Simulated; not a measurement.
# WSO3: results and run times by method

WSO3 has 5 atoms, and is taken here with a charge of −1 and with spin multiplicity 2. A run at the CCSD(T)/def2-SVPD level (131 basis functions) needed 2.0 min, on 4 threads of an Arm Neoverse V1, building on an earlier run. Every run below took under five minutes.

Neighbour distances: W–S 2.33 Å, W–O 1.79 Å. Single points, computed with an electronic-structure code. Settings: unrestricted; no search from other starts; core potential; started from an earlier run. Each run used 4 threads of an Arm Neoverse V1.

| Method | Basis | Energy (hartree) | Correlation energy (hartree) | Wall time | Notes |
| --- | --- | --- | --- | --- | --- |
| PBE-D4 | def2-TZVPD (209 functions) | −691.00472 | – | 18 s |  |
| r²SCAN-D4 | def2-TZVPD (209 functions) | −691.24550 | – | 28 s |  |
| PBE0-D4 | def2-TZVPD (209 functions) | −690.93149 | – | 16 s |  |
| CCSD(T) | def2-SVPD (131 functions) | −689.50787 | −1.14728 | 2.0 min | 8 frozen orbitals |

No ratio to PBE-D4/def2-TZVPD is drawn for r²SCAN-D4/def2-TZVPD, PBE0-D4/def2-TZVPD or CCSD(T)/def2-SVPD, because of different settings or a start from an earlier run. ⟨S²⟩ of the unrestricted determinant reaches 0.91, against 0.75 for a pure spin state.

The CCSD(T)/def2-SVPD run was launched with `dft run in.yaml --threads 4 --pin off --events-out ev --progress --plain --max-ram 3916MiB`.

Each time is the wall time of a single run on a host shared with other jobs, which makes it rough. The times of the program are those of a development build of December 2026. Results belong to these settings; their convergence is not shown here.
